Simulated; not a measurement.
The cost of calculations on La3Ir4Ge4

The system is a crystal of composition La3Ir4Ge4. A relaxation of cell and atoms at the r²SCAN level (11 atoms, 6×6×6 k mesh) took 66 s, on 8 threads of an Arm Neoverse V1.

Starting cell: 11 atoms, space group I-43m, edges of 6.700 Å, angles of 109.5°, 21.04 Å³ per atom. Relaxation of cell and atoms, run with an electronic-structure code. Settings: plane waves to 500 eV with PAW; a 6×6×6 k mesh; no spin polarisation. r²SCAN took 66 s on 8 threads of an Arm Neoverse V1. Result: relaxed volume 20.73 Å³/atom, no gap.

Starting cell: 11 atoms, space group I-43m, edges of 6.656 Å, angles of 109.5°, 20.63 Å³ per atom. Relaxation of cell and atoms, run with an electronic-structure code. Settings: plane waves to 420 eV with PAW; a 6×6×6 k mesh; no spin polarisation. PBEsol took 33 s on 8 threads of an Arm Neoverse V2. Result: relaxed volume 20.33 Å³/atom, no gap.

The r²SCAN run was launched with:
    dft run input.yaml --threads 8 --pin off --max-ram 14336MiB --backend cpu --events-out ev --progress --plain --runs-dir out

Each time is the wall time of a single run on a host shared with other jobs, which makes it rough. The times of the program are those of a development build of December 2026. The results hold for the settings shown, and need not be converged.
